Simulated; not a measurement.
How long does PBE0 take for C13H15BF2N2?

C13H15BF2N2 (SMILES CC1=CC(C)=[N+]2C1=Cc1c(C)cc(C)n1[B-]2(F)F) has 33 atoms, and is taken here as neutral and with spin multiplicity 3, which need not be its ground state. A run at the PBE0-D4/def2-TZVP level (648 basis functions) took 9.0 s, on one NVIDIA H100 GPU and 2 threads of an AMD EPYC 7R13 (Zen 3). Every run below took under ten seconds.

Neighbour distances include: B–F 1.40 Å, C–N 1.36 to 1.40 Å, C–C 1.40 to 1.50 Å, B–N 1.57 Å. Single points, computed with an electronic-structure code. Settings: def2-TZVP (648 functions); unrestricted; no search from other starts; density fitting. Each run used one NVIDIA H100 GPU and 2 threads of an AMD EPYC 7R13 (Zen 3).

Method   Energy (hartree)  Wall time  Notes
PBE-D4   −837.95156        6.5 s      started from an earlier run
PBE0-D4  −838.00900        9.0 s

No cost ratio is given, since the runs differ in settings.

The PBE0-D4 run was launched with:
    dft run in.yaml --threads 2 --pin off --events-out ev --progress --plain --max-ram 31744MiB --backend cuda --devices 0, --max-vram 18GiB

Each time is the wall time of a single run on a shared host, where other jobs can slow it. Other jobs may have used the GPU too. The times of the program are those of a development build of December 2026. The results hold for the settings shown, and need not be converged.
